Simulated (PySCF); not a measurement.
# The cost of calculations on C7H18OSi

C7H18OSi (SMILES CC(C)O[SiH2]C(C)(C)C) has 27 atoms, and is taken here as neutral and with spin multiplicity 1. An NMR calculation at the B3LYP/pcSseg-1 level (250 basis functions) finished in 1.8 min in PySCF, on 1 thread of an Arm Neoverse N1. Every run below took under five minutes.

Neighbour distances include: Si–O 1.67 Å, Si–C 1.89 Å, C–O 1.41 Å, C–C 1.52 to 1.53 Å. NMR calculations, computed with PySCF 2.14.0 (with in-house routines). Settings: pcSseg-1 (250 functions); density fitting. Each one ran with 1 thread of an Arm Neoverse N1.

| Method | Mean C shielding (ppm) | Mean H shielding (ppm) | HOMO–LUMO gap (eV) | Wall time | Notes |
| --- | --- | --- | --- | --- | --- |
| B3LYP | 147.1 | 29.77 | 8.14 | 1.8 min |  |
| PBE0 | 153.6 | 29.63 | 8.58 | 1.9 min | continuum solvent, chloroform |

No ratio is drawn from the two times, since the runs differ in settings.

Times are wall-clock times, each measured once on a shared host, where other jobs can slow it. Results belong to these settings; their convergence is not shown here.
